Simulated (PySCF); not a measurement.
# Timings for C3H9Nd: revPBE and TPSSh

C3H9Nd has 13 atoms, and is taken here with a charge of −1 and with spin multiplicity 1. A run at the TPSSh level (118 basis functions) needed 14 s in PySCF, on 2 threads of an Intel Xeon Platinum 8488C (Sapphire Rapids), building on an earlier run. Every run below took under a minute.

Neighbour distances: Nd–C 2.75 Å, C–H 1.11 Å. Single points with forces, computed with PySCF 2.14.0. Settings: Nd lcecp-0-SVP with ECP50, C def2-SVP, H def2-SVP (118 functions); density fitting; 4 f electrons in the core, outside the multiplicity; started from an earlier run. Each run used 2 threads of an Intel Xeon Platinum 8488C (Sapphire Rapids).

| Method | Energy (hartree) | HOMO–LUMO gap (eV) | Wall time |
| --- | --- | --- | --- |
| revPBE | −147.37377 | 1.81 | 8.8 s |
| TPSSh | −147.39765 | 2.71 | 14 s |

No ratio is drawn from the two times, because of a start from an earlier run. The highest filled level lies above zero in at least one run, where the extra charge is then held only by the finite basis.

The TPSSh run was launched with `OMP_NUM_THREADS=2 python run.py`.

Each time is the wall time of a single run on a host shared with other jobs, which makes it rough. Results belong to these settings; their convergence is not shown here.
